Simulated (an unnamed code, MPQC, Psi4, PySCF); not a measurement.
# SiH2F: results and run times by method

SiH2F (SMILES F[SiH2-]) has 4 atoms, and is taken here with a charge of −1 and with spin multiplicity 1.

Neighbour distances: Si–F 1.72 Å, Si–H 1.53 Å. Single points, computed with the unnamed code. Settings: STO-3G (16 functions). Each one ran with 1 thread of an Arm Neoverse V2.

| Method | Energy (hartree) | Correlation energy (hartree) | Wall time | Notes |
| --- | --- | --- | --- | --- |
| PBE | −385.25907 | – | 0.62 s |  |
| revPBE | −385.43463 | – | 0.64 s |  |
| r²SCAN | −385.47935 | – | 1.5 s |  |
| HF | −384.58815 | – | 0.06 s |  |
| B3LYP | −385.52941 | – | 0.68 s |  |
| HSE06 | −385.31700 | – | 0.81 s |  |
| PBE0 | −385.32695 | – | 0.66 s |  |
| B2PLYP | −385.26253 | – | 0.80 s | 6 frozen orbitals |
| MP2 | −384.63227 | −0.04412 | 0.08 s | 6 frozen orbitals |
| RPA@PBE | −384.69082 | −0.12272 | 0.93 s | 6 frozen orbitals |
| CCSD(T) | −384.65104 | −0.06288 | 0.10 s | 6 frozen orbitals |
| CCSDT | −384.65125 | −0.06310 | 0.14 s | 6 frozen orbitals |
| CCSDT(Q) | −384.65126 | −0.06311 | 0.16 s | 6 frozen orbitals |
| CCSDTQ | −384.65125 | −0.06309 | 1.9 s | 6 frozen orbitals |
| full CI | −384.65125 | – | 0.20 s | 6 frozen orbitals |

No ratio to PBE is drawn for the higher levels, because of different settings or a very short run. CCSDTQ lies 0.21 millihartree below CCSD(T).

The geometry is the same as above. Single points, computed with PySCF 2.14.0. Settings: STO-3G (16 functions). Each one ran with 1 thread of an Arm Neoverse V2.

| Method | Energy (hartree) | Correlation energy (hartree) | HOMO–LUMO gap (eV) | Notes |
| --- | --- | --- | --- | --- |
| PBE | −385.25907 | – | 6.98 |  |
| r²SCAN | −385.47936 | – | 7.72 |  |
| PBE0 | −385.32695 | – | 9.81 |  |
| B2PLYP | −385.26253 | – | – | 6 frozen orbitals |
| MP2 | −384.63227 | −0.04412 | – | 6 frozen orbitals |
| CISD | −384.64858 | −0.06043 | – | 6 frozen orbitals |
| CCSD(T) | −384.65104 | −0.06288 | – | 6 frozen orbitals |
| CCSDT | −384.65125 | −0.06310 | – | 6 frozen orbitals |

No ratio to PBE is drawn for the higher levels, because of a very short run. The highest filled level lies above zero in at least one run, where the extra charge is then held only by the finite basis. CCSDT lies 0.21 millihartree below CCSD(T).

The geometry is the same as above. Single points, computed with Psi4 1.11.

| Method | Basis | Energy (hartree) | Correlation energy (hartree) | HOMO–LUMO gap (eV) | Hardware | Notes |
| --- | --- | --- | --- | --- | --- | --- |
| PBE | pcseg-2 (92 functions) | −390.39169 | – | 3.07 | 1 thread, Intel Xeon 6975P-C (Granite Rapids) |  |
| ωB97M-V | cc-pVTZ (92 functions) | −390.57255 | – | 9.03 | 1 thread, Intel Xeon Platinum 8259CL (Cascade Lake) |  |
| B2PLYP | cc-pVTZ (92 functions) | −390.44880 | – | – | 1 thread, Intel Xeon Platinum 8259CL (Cascade Lake) | 6 frozen orbitals; density fitting for correlation |
| MP2 | def2-TZVPPD (122 functions) | −391.05361 | −0.39430 | – | 1 thread, Intel Xeon 6975P-C (Granite Rapids) | 6 frozen orbitals; ZORA; density fitting for correlation |

No ratio to PBE/pcseg-2 is drawn for ωB97M-V/cc-pVTZ, B2PLYP/cc-pVTZ or MP2/def2-TZVPPD, since the runs differ in hardware or settings. The highest filled level lies above zero in at least one run, where the extra charge is then held only by the finite basis.

The geometry is the same as above. Single points with forces, computed with MPQC 2.3.1. Settings: started from an earlier run. Each one ran with 1 thread of an Arm Neoverse V1.

| Method | Basis | Energy (hartree) | Correlation energy (hartree) | HOMO–LUMO gap (eV) | Notes |
| --- | --- | --- | --- | --- | --- |
| PBE | pcseg-2 (92 functions) | −390.39169 | – | 3.07 |  |
| PBE0 | 6-31G** (42 functions) | −390.31582 | – | 5.30 |  |
| MP2 | 3-21G (26 functions) | −387.63344 | −0.16659 | – | 6 frozen orbitals |

No ratio to PBE/pcseg-2 is drawn for PBE0/6-31G** or MP2/3-21G, since the runs differ in settings. The highest filled level lies above zero in at least one run, where the extra charge is then held only by the finite basis.

The MP2/def2-TZVPPD run was launched with `psi4 --qcschema fh2si.json -n 1 --memory 1600MB`.

Each time is the wall time of a single run on a host shared with other jobs, which makes it rough. The times of the unnamed code are those of a development build of December 2026. Unless noted, its times include a search for a lower state from other starts. The results hold for the settings shown, and need not be converged.
